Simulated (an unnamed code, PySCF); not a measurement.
# What PBE and CCSD(T) cost for C3H8BFO

C3H8BFO (SMILES CCB(F)OC) has 14 atoms, and is taken here as neutral and with spin multiplicity 1. A run at the CCSD(T)/def2-SVP level (124 basis functions) took 23 s in the unnamed code, on 2 threads of an Intel Xeon at 2.7 GHz.

Neighbour distances include: C–O 1.42 Å, B–F 1.35 Å, B–O 1.35 Å, C–C 1.53 Å. Single points, computed with the unnamed code. Each one ran with 2 threads of an Intel Xeon at 2.7 GHz.
- PBE0 (def2-SVPD, 190 functions; also forces): 7.2 s; energy −318.59161 hartree, HOMO–LUMO gap 9.36 eV, dipole 0.95 D
- MP2 (def2-TZVPP, 298 functions; 6 frozen orbitals): 11 s; energy −318.60522 hartree, correlation energy −1.10445 hartree
- CCSD(T) (def2-SVP, 124 functions; 6 frozen orbitals): 23 s; energy −318.08686 hartree, correlation energy −0.95734 hartree

No ratio to PBE0/def2-SVPD is drawn for MP2/def2-TZVPP or CCSD(T)/def2-SVP, since the runs differ in settings.

Another geometry was used too. Neighbour distances include: B–F 1.34 Å, C–O 1.41 Å, B–O 1.35 Å, C–C 1.52 Å. NMR calculations, computed with PySCF 2.14.0 (with in-house routines). Settings: pcSseg-1 (142 functions); density fitting. Each run used 1 thread of an Arm Neoverse V2.
- PBE: mean C shielding 156.5 ppm, mean H shielding 29.22 ppm, HOMO–LUMO gap 7.50 eV
- B3LYP: mean C shielding 155.9 ppm, mean H shielding 29.43 ppm, HOMO–LUMO gap 9.55 eV

Another geometry was used too. Neighbour distances include: C–O 1.40 Å, B–F 1.34 Å, B–O 1.33 Å, C–C 1.54 Å. Single point, computed with the unnamed code. Settings: def2-SVP (124 functions); no search from other starts. r²SCAN-D4 took 1.7 s on 2 threads of an Intel Xeon at 2.7 GHz. Result: energy −318.74772 hartree.

The CCSD(T)/def2-SVP run was launched with `dft run input.yaml --threads 2 --pin off --max-ram 4350MiB --events-out events.jsonl --progress --plain --runs-dir runs`.

Times are wall-clock times, each measured once on a host shared with other jobs, which makes it rough. The unnamed code was a development build of December 2026, and later builds may differ in speed. Unless noted, its times include a search for a lower state from other starts. The results hold for the settings shown, and need not be converged.
